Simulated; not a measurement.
# Timings for GaSi2H7O: LDA, CCSD(T) and more

GaSi2H7O (SMILES [SiH3][O][GaH][SiH3]) has 11 atoms, and is taken here as neutral and with spin multiplicity 1. A run at the CCSD(T)/def2-TZVPP level (261 basis functions) needed 70 s, on 4 threads of an Intel Xeon Platinum 8581C (Emerald Rapids). Every run below took under five minutes.

Neighbour distances include: Ga–Si 2.41 Å, Ga–O 1.79 Å, Si–O 1.63 Å, Ga–H 1.56 Å. Single points, computed with an electronic-structure code. Each one ran with 4 threads of an Intel Xeon Platinum 8581C (Emerald Rapids).

| Method | Basis | Energy (hartree) | Correlation energy (hartree) | HOMO–LUMO gap (eV) | Dipole (D) | Wall time | Notes |
| --- | --- | --- | --- | --- | --- | --- | --- |
| LDA | def2-TZVPP (261 functions) | −2577.42796 | – | 3.83 | – | 0.80 s |  |
| BLYP-D4 | def2-TZVPP (261 functions) | −2583.43847 | – | 3.91 | – | 1.1 s |  |
| B97M-V | def2-TZVPP (261 functions) | −2582.84297 | – | 4.35 | – | 3.9 s |  |
| r²SCAN-D4 | def2-TZVPP (261 functions) | −2583.27875 | – | 4.42 | 1.43 | 2.2 s | also forces |
| HSE06-D4 | def2-TZVPP (261 functions) | −2582.78220 | – | 5.14 | – | 2.2 s |  |
| PBE0-D4 | def2-TZVPP (261 functions) | −2582.80063 | – | 5.90 | – | 1.9 s |  |
| r²SCAN0-D4 | def2-TZVPP (261 functions) | −2583.23469 | – | 6.18 | – | 2.9 s |  |
| B2PLYP | def2-TZVPP (261 functions) | −2582.72080 | – | – | – | 3.3 s | 20 frozen orbitals |
| MP2 | def2-QZVPP (496 functions) | −2581.24382 | −1.00522 | – | – | 14 s | 20 frozen orbitals |
| RPA@PBE | def2-TZVPP (261 functions) | −2581.33912 | −1.24437 | – | – | 2.8 s | 20 frozen orbitals |
| CCSD(T) | def2-TZVPP (261 functions) | −2580.96877 | −0.79303 | – | – | 70 s | 20 frozen orbitals |

On like hardware and at like settings, B2PLYP/def2-TZVPP took about 2.8 times as long as BLYP-D4/def2-TZVPP, RPA@PBE/def2-TZVPP about 2.4 times and CCSD(T)/def2-TZVPP about 61 times. No ratio to BLYP-D4/def2-TZVPP is drawn for r²SCAN-D4/def2-TZVPP or MP2/def2-QZVPP, since the runs differ in settings.

The CCSD(T)/def2-TZVPP run was launched with `dft run in.yaml --threads 4 --pin off --events-out ev --progress --plain --max-ram 10444MiB`.

Times are wall-clock times, each measured once on a host shared with other jobs, which makes it rough. The times of the program are those of a development build of December 2026. Unless noted, its times include a search for a lower state from other starts. The results hold for the settings shown, and need not be converged.
